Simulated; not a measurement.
# How long does CCSD(T) take for C4H7BrO?

C4H7BrO (SMILES CC(C)C(=O)Br) has 13 atoms, and is taken here as neutral and with spin multiplicity 1. A run at the CCSD(T)/def2-SVP level (137 basis functions) took 31 s, on 4 threads of an Arm Neoverse V1. Every run below took under a minute.

Neighbour distances: C–Br 2.02 Å, C–O 1.19 Å, C–C 1.52 to 1.54 Å, C–H 1.11 Å. Single points, run with an electronic-structure code. Each run used 4 threads of an Arm Neoverse V1.

| Method | Basis | Energy (hartree) | Correlation energy (hartree) | HOMO–LUMO gap (eV) | Dipole (D) | Wall time | Notes |
| --- | --- | --- | --- | --- | --- | --- | --- |
| PBE0 | def2-SVPD (200 functions) | −2804.99986 | – | 6.85 | 3.17 | 6.3 s | also forces |
| MP2 | def2-TZVPP (301 functions) | −2804.11267 | −1.19280 | – | – | 8.7 s | 14 frozen orbitals |
| CCSD(T) | def2-SVP (137 functions) | −2803.39819 | −1.05682 | – | – | 31 s | 14 frozen orbitals |

No ratio to PBE0/def2-SVPD is drawn for MP2/def2-TZVPP or CCSD(T)/def2-SVP, since the runs differ in settings.

Another geometry was used too. Neighbour distances: C–Br 1.98 Å, C–O 1.18 Å, C–C 1.49 to 1.53 Å, C–H 1.09 Å. Single point, computed with an electronic-structure code. Settings: def2-SVP (137 functions); no search from other starts. r²SCAN-D4 took 1.7 s on 4 threads of an Arm Neoverse V1. Result: energy −2805.41036 hartree.

The CCSD(T)/def2-SVP run was launched with `dft run input.yaml --threads 4 --pin off --max-ram 7830MiB --events-out events.jsonl --progress --plain --runs-dir runs`.

Each time is the wall time of a single run on a host shared with other jobs, which makes it rough. The program was a development build of December 2026, and later builds may differ in speed. Unless noted, its times include a search for a lower state from other starts. Results belong to these settings; their convergence is not shown here.
